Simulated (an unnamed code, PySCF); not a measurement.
# C5H9Cl: results and run times by method

C5H9Cl (SMILES C=CC(Cl)CC) has 15 atoms, and is taken here as neutral and with spin multiplicity 1.

Neighbour distances at the start: C–Cl 1.74 Å, C–C 1.33 to 1.56 Å, C–H 1.03 to 1.13 Å. Geometry optimisation, computed with the unnamed code. Settings: STO-3G (43 functions). B3LYP took 28 s on 1 thread of an Intel Xeon 6975P-C (Granite Rapids). Result: energy −648.75935 hartree, dipole 2.62 D.

Another geometry was used too. Neighbour distances: C–Cl 1.81 Å, C–C 1.32 to 1.52 Å, C–H 1.08 to 1.09 Å. NMR calculation with field gradients, run with PySCF 2.14.0 (with in-house routines). Settings: pcSseg-1 (154 functions); density fitting; PBE0. Result: mean C shielding 108.0 ppm, mean H shielding 28.62 ppm, HOMO–LUMO gap 7.55 eV.

The B3LYP/STO-3G run was launched with `dft run input.yaml --threads 1 --pin off --max-ram 2048MiB --backend cpu --events-out ev --progress --plain --runs-dir out`.

Times are wall-clock times, each measured once on a host shared with other jobs, which makes it rough. The times of the unnamed code are those of a development build of December 2026. Unless noted, its times include a search for a lower state from other starts. The results hold for the settings shown, and need not be converged.
